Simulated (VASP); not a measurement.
Ir4Pt3 at 2 levels of theory: results, times and hardware

The system is a crystal of composition Ir4Pt3. A run at the r²SCAN level (7 atoms, 8×8×4 k mesh) took 20 min in VASP, with 1 MPI rank on a virtual AMD Turin.

Cell: 7 atoms, space group P4/mmm, edges of 3.690, 3.690 and 8.997 Å, angles of 90°, 17.50 Å³ per atom. Single points with forces and stress, run with VASP 6.6.1. Settings: an 8×8×4 k mesh; no spin polarisation.

Method  Basis                 Gap (eV)  Pressure (GPa)  Largest force (eV/Å)  Wall time  Hardware
PBE     PAW (Ir, Pt), 500 eV  none      −0.2            0.005                 2.9 min    1 MPI rank, AMD EPYC (Zen 5)
r²SCAN  PAW (Ir, Pt), 550 eV  none      −4.3            0.013                 20 min     1 MPI rank, virtual AMD Turin

No ratio is drawn from the two times, since the runs differ in hardware and settings. The time of r²SCAN includes a first step with PBE, which took 4.9 min. A busy host probably lengthened the run of r²SCAN.

Each step of the r²SCAN run was launched with:
    mpirun -np 1 vasp_std > vasp.out

Each time is the wall time of a single run on a shared host, where other jobs can slow it. Results belong to these settings; their convergence is not shown here.
